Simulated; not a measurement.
# What PBE and r²SCAN cost for Na2ZnGe

The system is a crystal of composition Na2ZnGe. A relaxation of cell and atoms at the r²SCAN level (8 atoms, 5×5×6 k mesh) needed 84 s, on 2 threads of an Intel Xeon 6975P-C (Granite Rapids). Every run below took under ten minutes.

Starting cell: 8 atoms, space group Cmcm, edges of 5.907, 5.907 and 5.500 Å, angles of 90°, 90° and 77.8°, 23.45 Å³ per atom. Relaxations of cell and atoms, run with an electronic-structure code. Settings: no spin polarisation.

| Method | Basis | k mesh | Relaxed volume (Å³/atom) | Gap (eV) | Wall time | Hardware |
| --- | --- | --- | --- | --- | --- | --- |
| PBE | PAW, 420 eV | 8×8×8 | 23.70 | none | 5.0 min | 1 thread, Arm Neoverse V1 |
| r²SCAN | PAW (an earlier set), 500 eV | 5×5×6 | 22.91 | none | 84 s | 2 threads, Intel Xeon 6975P-C (Granite Rapids) |

No ratio is drawn from the two times, since the runs differ in hardware and settings.

The r²SCAN run was launched with `dft run input.yaml --threads 2 --pin off --max-ram 5632MiB --backend cpu --events-out ev --progress --plain --runs-dir out`.

Times are wall-clock times, each measured once on a host shared with other jobs, which makes it rough. The program was a development build of December 2026, and later builds may differ in speed. The results hold for the settings shown, and need not be converged.
